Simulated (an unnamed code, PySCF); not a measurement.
Timings for C2ClF3O: PBE, CCSD(T) and more

C2ClF3O (SMILES O=C(Cl)C(F)(F)F) has 7 atoms, and is taken here as neutral and with spin multiplicity 1. A run at the CCSD(T)/def2-TZVPP level (228 basis functions) finished in 14 s in the unnamed code, on one NVIDIA H100 GPU and 2 threads of an AMD EPYC 7R13 (Zen 3).

Neighbour distances: C–Cl 1.74 Å, C–F 1.32 to 1.33 Å, C–O 1.18 Å, C–C 1.55 Å. Single points, computed with the unnamed code.

Method     Basis                        Energy (hartree)  Correlation energy (hartree)  HOMO–LUMO gap (eV)  Dipole (D)  Wall time  Hardware                                            Notes
LDA        def2-TZVPP (228 functions)   −906.80229        –                             4.45                –           1.4 s      2 threads, AMD EPYC 7R13 (Zen 3)
BLYP-D4    def2-TZVPP (228 functions)   −911.33840        –                             4.58                –           2.4 s      2 threads, AMD EPYC 7R13 (Zen 3)
B97M-V     def2-TZVPP (228 functions)   −911.12879        –                             5.37                –           9.0 s      2 threads, AMD EPYC 7R13 (Zen 3)
r²SCAN-D4  def2-TZVPP (228 functions)   −911.15354        –                             5.08                0.85        4.9 s      2 threads, AMD EPYC 7R13 (Zen 3)                    also forces
HSE06-D4   def2-TZVPP (228 functions)   −910.75465        –                             6.46                –           4.5 s      2 threads, AMD EPYC 7R13 (Zen 3)
PBE0-D4    def2-TZVPP (228 functions)   −910.78106        –                             7.26                –           3.7 s      2 threads, AMD EPYC 7R13 (Zen 3)
ωB97X-V    def2-TZVPP (228 functions)   −911.16028        –                             12.08               –           9.0 s      2 threads, AMD EPYC 7R13 (Zen 3)
B2PLYP     def2-TZVPP (228 functions)   −910.98001        –                             –                   –           7.5 s      2 threads, AMD EPYC 7R13 (Zen 3)                    11 frozen orbitals
MP2        cc-pV(Q+d)Z (394 functions)  −910.23878        −1.59795                      –                   –           8.5 s      1 × NVIDIA H100 + 2 threads, AMD EPYC 7R13 (Zen 3)  11 frozen orbitals
RPA@PBE    def2-TZVPP (228 functions)   −910.73121        −2.20805                      –                   –           6.5 s      2 threads, AMD EPYC 7R13 (Zen 3)                    11 frozen orbitals
CCSD(T)    def2-TZVPP (228 functions)   −910.15049        −1.53337                      –                   –           14 s       1 × NVIDIA H100 + 2 threads, AMD EPYC 7R13 (Zen 3)  11 frozen orbitals

With matching settings and hardware, PBE0-D4/def2-TZVPP took about 2.6 times as long as LDA/def2-TZVPP, B2PLYP/def2-TZVPP about 5.4 times and RPA@PBE/def2-TZVPP about 4.7 times. No ratio to LDA/def2-TZVPP is drawn for r²SCAN-D4/def2-TZVPP, MP2/cc-pV(Q+d)Z or CCSD(T)/def2-TZVPP, since the runs differ in hardware or settings.

Another geometry was used too. Neighbour distances: C–Cl 1.75 Å, C–F 1.32 to 1.33 Å, C–O 1.18 Å, C–C 1.55 Å. NMR calculations, run with PySCF 2.14.0 (with in-house routines). Settings: pcSseg-2 (259 functions); density fitting. Each one ran with 1 thread of an Arm Neoverse V1.

Method     Mean C shielding (ppm)  HOMO–LUMO gap (eV)
PBE        26.8                    4.53
CAM-B3LYP  30.0                    9.89

With matching settings and hardware, CAM-B3LYP took about as long as PBE.

The CCSD(T)/def2-TZVPP run was launched with:
    dft run in.yaml --threads 2 --pin off --events-out ev --progress --plain --max-ram 32768MiB --backend cuda --devices 0, --max-vram 18GiB

Each time is the wall time of a single run on a host shared with other jobs, which makes it rough. Other jobs may have used the GPU too. The unnamed code was a development build of December 2026, and later builds may differ in speed. Unless noted, its times include a search for a lower state from other starts. The results hold for the settings shown, and need not be converged.
